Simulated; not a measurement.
# How long does CCSD(T) take for BGeNH4O?

BGeNH4O (SMILES [NH2][GeH]1[BH][O]1) has 8 atoms, and is taken here as neutral and with spin multiplicity 1. A run at the CCSD(T)/def2-TZVPP level (197 basis functions) needed 29 s, on 2 threads of an Intel Xeon 6975P-C (Granite Rapids). Every run below took under a minute.

Neighbour distances include: Ge–O 2.11 Å, Ge–N 1.81 Å, B–Ge 2.05 Å, B–O 1.28 Å. Single points, run with an electronic-structure code. Each one ran with 2 threads of an Intel Xeon 6975P-C (Granite Rapids).

| Method | Basis | Energy (hartree) | Correlation energy (hartree) | HOMO–LUMO gap (eV) | Dipole (D) | Wall time | Notes |
| --- | --- | --- | --- | --- | --- | --- | --- |
| LDA | def2-TZVPP (197 functions) | −2229.89511 | – | 3.91 | – | 0.80 s |  |
| BLYP-D4 | def2-TZVPP (197 functions) | −2234.36432 | – | 3.97 | – | 1.1 s |  |
| B97M-V | def2-TZVPP (197 functions) | −2233.92203 | – | 4.39 | – | 4.7 s |  |
| r²SCAN-D4 | def2-TZVPP (197 functions) | −2234.24140 | – | 4.37 | 1.65 | 2.5 s | also forces |
| HSE06-D4 | def2-TZVPP (197 functions) | −2233.88385 | – | 5.12 | – | 2.0 s |  |
| PBE0-D4 | def2-TZVPP (197 functions) | −2233.89142 | – | 5.89 | – | 1.9 s |  |
| r²SCANh-D4 | def2-TZVPP (197 functions) | −2234.22265 | – | 5.08 | – | 2.9 s |  |
| PBE-QIDH | def2-TZVPP (197 functions) | −2233.53509 | – | – | – | 3.6 s | 12 frozen orbitals |
| MP2 | def2-QZVPP (380 functions) | −2232.93678 | −1.10940 | – | – | 15 s | 12 frozen orbitals |
| RPA@PBE | def2-TZVPP (197 functions) | −2232.97840 | −1.26450 | – | – | 3.8 s | 12 frozen orbitals |
| CCSD(T) | def2-TZVPP (197 functions) | −2232.63084 | −0.85307 | – | – | 29 s | 12 frozen orbitals |

With matching settings and hardware, PBE-QIDH/def2-TZVPP took about 3.1 times as long as BLYP-D4/def2-TZVPP, RPA@PBE/def2-TZVPP about 3.3 times and CCSD(T)/def2-TZVPP about 25 times. No ratio to BLYP-D4/def2-TZVPP is drawn for r²SCAN-D4/def2-TZVPP or MP2/def2-QZVPP, since the runs differ in settings.

The CCSD(T)/def2-TZVPP run was launched with `dft run in.yaml --threads 2 --pin off --events-out ev --progress --plain --max-ram 4352MiB`.

Times are wall-clock times, each measured once on a host shared with other jobs, which makes it rough. The times of the program are those of a development build of December 2026. Unless noted, its times include a search for a lower state from other starts. The results hold for the settings shown, and need not be converged.
